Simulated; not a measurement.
# How long does HSE06 take for LiSi23O48?

The system is a supercell of composition LiSi23O48 with a charge of +1 per cell. A run at the HSE06 level (72 atoms, 1×1×1 shifted k mesh) needed 44 s, on one NVIDIA GB300 GPU and 8 threads of an Arm Neoverse V2.

Cell: 72 atoms, edges of 9.902, 9.902 and 10.886 Å, angles of 90°, 90° and 120°, 12.84 Å³ per atom. Single point with forces, populations and analysis of states, run with an electronic-structure code. Settings: plane waves to 420 eV with PAW; a 1×1×1 shifted k mesh; spin-polarised; symmetry off. HSE06 took 44 s on one NVIDIA GB300 GPU and 8 threads of an Arm Neoverse V2. Result: gap 2.01 eV, largest force 2.028 eV/Å, net moment 4.00 μB.

The forces show that the atoms are well away from equilibrium.

Starting cell: 72 atoms, edges of 9.902, 9.902 and 10.886 Å, angles of 90°, 90° and 120°, 12.84 Å³ per atom. Its atoms' positions may differ from those above. Relaxation of the atoms, run with an electronic-structure code. Further output: populations. Settings: plane waves to 420 eV with PAW; a 1×1×1 shifted k mesh; spin-polarised; symmetry off. PBEsol took 15 s on one NVIDIA GB300 GPU and 8 threads of an Arm Neoverse V2. Result: gap 0.24 eV, net moment 4.00 μB.

The HSE06 run was launched with `dft run in.yaml --threads 8 --pin off --max-ram 118750MiB --runs-dir r --events-out ev --progress --plain --backend cuda --devices 0,`.

Each time is the wall time of a single run on a shared host, where other jobs can slow it. Other jobs may have used the GPU too. The times of the program are those of a development build of December 2026. With spin, its times can include a search for a lower state. Gaps lie between the cell's highest filled and lowest empty level on the k mesh. The 1×1×1 mesh is coarse, and a denser one would cost more. Results belong to these settings; their convergence is not shown here.
